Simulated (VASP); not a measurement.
# Ba2LuBiO6: results and run times by method

The system is a crystal of composition Ba2LuBiO6. A run at the HSE06 level (10 atoms, 2×2×2 k mesh) needed 14 min in VASP, with 1 MPI rank on an Intel Xeon Platinum 8488C (Sapphire Rapids).

Cell: 10 atoms, space group Fm-3m, edges of 6.000 Å, angles of 60°, 15.27 Å³ per atom. Single points with forces and stress, computed with VASP 6.6.1. Settings: no spin polarisation.

| Method | Basis | k mesh | Gap (eV) | Pressure (GPa) | Largest force (eV/Å) | Wall time | Hardware | Notes |
| --- | --- | --- | --- | --- | --- | --- | --- | --- |
| PBE | PAW (Ba_sv, Bi_d, Lu, O), 600 eV | 5×5×5 | 1.93 | 7.1 | 0.057 | 83 s | 1 MPI rank, Intel Xeon 6975P-C (Granite Rapids) |  |
| HSE06 | PAW (Ba_sv, Bi_d, Lu, O), 520 eV | 2×2×2 | 3.50 | 3.0 | 0.700 | 14 min | 1 MPI rank, Intel Xeon Platinum 8488C (Sapphire Rapids) | PRECFOCK = Fast |

No cost ratio is given, since the runs differ in hardware and settings. The time of HSE06 includes a first step with PBE, which took 37 s.

Each step of the HSE06 run was launched with `mpirun -np 1 vasp_std > vasp.out`.

Times are wall-clock times, each measured once on a shared host, where other jobs can slow it. Gaps are read on the k mesh, which can miss the band edges. The results hold for the settings shown, and need not be converged.
